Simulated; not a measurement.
# Hf31BiO63 at 2 levels of theory: results, times and hardware

The system is a supercell of composition Hf31BiO63 with a charge of −1 per cell. A run at the HSE06 level (95 atoms, 1×1×1 shifted k mesh) took 52 s, on one NVIDIA GB200 GPU and 8 threads of an Arm Neoverse V2. Every run below took under a minute.

Cell: 95 atoms, edges of 10.457, 10.035 and 10.083 Å, angles of 90°, 11.14 Å³ per atom. Single points with forces, populations and analysis of states, run with an electronic-structure code. Settings: a 1×1×1 shifted k mesh; no spin polarisation; symmetry off. Each one ran with one NVIDIA GB200 GPU and 8 threads of an Arm Neoverse V2.

| Method | Basis | Gap (eV) | Largest force (eV/Å) | Wall time |
| --- | --- | --- | --- | --- |
| r²SCAN | PAW, 500 eV | 2.05 | 0.103 | 4.9 s |
| HSE06 | PAW, 420 eV | 2.64 | 0.184 | 52 s |

No ratio is drawn from the two times, since the runs differ in settings.

The HSE06 run was launched with `dft run in.yaml --threads 8 --pin off --max-ram 118750MiB --runs-dir r --events-out ev --progress --plain --backend cuda --devices 0, --max-vram 170GiB`.

Each time is the wall time of a single run on a shared host, where other jobs can slow it. Other jobs may have used the GPU too. The program was a development build of December 2026, and later builds may differ in speed. Gaps lie between the cell's highest filled and lowest empty level on the k mesh. The results hold for the settings shown, and need not be converged.
